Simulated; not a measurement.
What r²SCAN and CCSD(T) cost for C5H13N2

C5H13N2 (SMILES NC1CC[NH2+]CC1) has 20 atoms, and is taken here with a charge of +1 and with spin multiplicity 1. A run at the CCSD(T)/def2-SVP level (163 basis functions) took 86 s, on 2 threads of an Intel Xeon at 2.7 GHz. Every run below took under five minutes.

Neighbour distances: C–N 1.47 to 1.49 Å, C–C 1.53 to 1.54 Å, N–H 1.02 to 1.08 Å, C–H 1.10 Å. Single points, computed with an electronic-structure code. Hardware for each run: 2 threads of an Intel Xeon at 2.7 GHz.

Method   Basis                       Energy (hartree)  Correlation energy (hartree)  Wall time  Notes
MP2      def2-TZVPP (399 functions)  −306.99963        −1.28486                      27 s       7 frozen orbitals
CCSD(T)  def2-SVP (163 functions)    −306.54337        −1.16389                      86 s       7 frozen orbitals

No cost ratio is given, since the runs differ in settings.

Another geometry was used too. Neighbour distances: C–N 1.48 Å, C–C 1.53 to 1.54 Å, N–H 1.02 to 1.13 Å, C–H 1.09 to 1.10 Å. Single point, run with an electronic-structure code. Settings: def2-SVP (163 functions); no search from other starts. r²SCAN-D4 took 3.9 s on 2 threads of an Intel Xeon at 2.7 GHz. Result: energy −307.23177 hartree, HOMO–LUMO gap 7.49 eV.

The CCSD(T)/def2-SVP run was launched with:
    dft run input.yaml --threads 2 --pin off --max-ram 5220MiB --events-out events.jsonl --progress --plain --runs-dir runs

Each time is the wall time of a single run on a shared host, where other jobs can slow it. The program was a development build of December 2026, and later builds may differ in speed. Unless noted, its times include a search for a lower state from other starts. Results belong to these settings; their convergence is not shown here.
